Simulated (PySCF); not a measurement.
# How long does PBE0 take for C5H9P?

C5H9P (SMILES C=CPC1CC1) has 15 atoms, and is taken here as neutral and with spin multiplicity 1. An NMR calculation at the PBE0/IGLO-II level (199 basis functions) needed 19 s in PySCF, on 1 thread of an AMD EPYC 7B13 (Zen 3). Every run below took under a minute.

Neighbour distances: C–P 1.82 to 1.84 Å, C–C 1.32 to 1.50 Å, P–H 1.40 Å, C–H 1.08 to 1.09 Å. NMR calculations, run with PySCF 2.14.0 (with in-house routines). Settings: density fitting. Each run used 1 thread of an AMD EPYC 7B13 (Zen 3).
- PW91 (pcSseg-1, 154 functions): 26 s; mean C shielding 122.3 ppm, mean H shielding 28.74 ppm, HOMO–LUMO gap 4.55 eV
- B97-2 (6-31++G**, 166 functions; also field gradients): 18 s; mean C shielding 143.5 ppm, mean H shielding 29.00 ppm, HOMO–LUMO gap 6.19 eV
- PBE0 (IGLO-II, 199 functions): 19 s; mean C shielding 130.3 ppm, mean H shielding 29.19 ppm, HOMO–LUMO gap 6.55 eV

No ratio to PW91/pcSseg-1 is drawn for B97-2/6-31++G** or PBE0/IGLO-II, since the runs differ in settings.

Times are wall-clock times, each measured once on a host shared with other jobs, which makes it rough. Results belong to these settings; their convergence is not shown here.
